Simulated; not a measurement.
The cost of calculations on C2H9AlN

C2H9AlN (SMILES C[NH+](C)[AlH2]) has 13 atoms, and is taken here with a charge of +1 and with spin multiplicity 1. A run at the r²SCAN-D4/def2-SVP level (105 basis functions) finished in 1.8 s, on 2 threads of an Intel Xeon at 2.7 GHz.

Neighbour distances include: Al–N 1.98 Å, C–N 1.48 Å, Al–H 1.52 Å, N–H 1.02 Å. Single points, run with an electronic-structure code. Each run used 2 threads of an Intel Xeon at 2.7 GHz.

Method     Basis                     Energy (hartree)  Wall time  Notes
r²SCAN-D4  def2-SVP (105 functions)  −378.26836        1.8 s      no search from other starts
HF         STO-3G (33 functions)     −372.70717        0.27 s

No cost ratio is given, since the runs differ in settings.

The r²SCAN-D4/def2-SVP run was launched with:
    dft run input.yaml --threads 2 --pin off --max-ram 4350MiB --events-out events.jsonl --progress --plain --runs-dir runs

Each time is the wall time of a single run on a host shared with other jobs, which makes it rough. The program was a development build of December 2026, and later builds may differ in speed. Unless noted, its times include a search for a lower state from other starts. Results belong to these settings; their convergence is not shown here.
